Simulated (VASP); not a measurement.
# CsMoN2: results and run times by method

The system is a crystal of composition CsMoN2. A run at the r²SCAN level (8 atoms, 6×6×6 k mesh) took 22 min in VASP, with 1 MPI rank on an Intel Xeon.

Cell: 8 atoms, space group P4_2/mcm, edges of 5.644, 5.644 and 5.876 Å, angles of 90°, 23.40 Å³ per atom. Single points with forces and stress, computed with VASP 6.6.1. Settings: a 6×6×6 k mesh; no spin polarisation. Each one ran with 1 MPI rank on an Intel Xeon.
- PBE (plane waves to 600 eV with PAW (Cs_sv, Mo_sv, N)): 5.4 min; no gap, pressure 0.2 GPa, largest force 0.030 eV/Å
- r²SCAN (plane waves to 660 eV with PAW (Cs_sv, Mo_sv, N)): 22 min; no gap, pressure −0.9 GPa, largest force 0.189 eV/Å

No ratio is drawn from the two times, since the runs differ in settings. The time of r²SCAN includes a first step with PBE, which took 7.5 min.

Each step of the r²SCAN run was launched with `mpirun -np 1 vasp_std > vasp.out`.

Times are wall-clock times, each measured once on a host shared with other jobs, which makes it rough. Results belong to these settings; their convergence is not shown here.
